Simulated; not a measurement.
Timings for CH6ClGaSn: r²SCAN, CCSD(T) and more

CH6ClGaSn has 10 atoms, and is taken here as neutral and with spin multiplicity 1. A run at the CCSD(T)/def2-SVP level (120 basis functions) took 15 s, on 2 threads of an Intel Xeon 6975P-C (Granite Rapids). Every run below took under a minute.

Neighbour distances include: Ga–Sn 2.85 Å, Ga–Cl 2.17 Å, Ga–C 1.95 Å, Sn–H 1.78 to 1.96 Å. Single points, computed with an electronic-structure code. Settings: core potential. Each one ran with 2 threads of an Intel Xeon 6975P-C (Granite Rapids).

Method   Basis                       Energy (hartree)  Correlation energy (hartree)  HOMO–LUMO gap (eV)  Dipole (D)  Wall time  Notes
PBE0     def2-TZVPD (247 functions)  −2640.70158       –                             5.25                2.86        9.3 s      also forces
MP2      def2-TZVPP (255 functions)  −2638.47576       −0.93864                      –                   –           9.3 s      19 frozen orbitals
CCSD(T)  def2-SVP (120 functions)    −2637.75323       −0.67581                      –                   –           15 s       19 frozen orbitals

No ratio to PBE0/def2-TZVPD is drawn for MP2/def2-TZVPP or CCSD(T)/def2-SVP, since the runs differ in settings.

Another geometry was used too. Neighbour distances include: Ga–Sn 2.95 Å, Ga–Cl 2.08 Å, Ga–C 2.02 Å, Sn–H 1.78 to 2.03 Å. Single point, run with an electronic-structure code. Settings: def2-SVP (120 functions); no search from other starts; core potential. r²SCAN-D4 took 1.2 s on 2 threads of an Intel Xeon 6975P-C (Granite Rapids). Result: energy −2640.70631 hartree, HOMO–LUMO gap 3.86 eV.

The CCSD(T)/def2-SVP run was launched with:
    dft run input.yaml --threads 2 --pin off --max-ram 4350MiB --events-out events.jsonl --progress --plain --runs-dir runs

Each time is the wall time of a single run on a host shared with other jobs, which makes it rough. The program was a development build of December 2026, and later builds may differ in speed. Unless noted, its times include a search for a lower state from other starts. The results hold for the settings shown, and need not be converged.
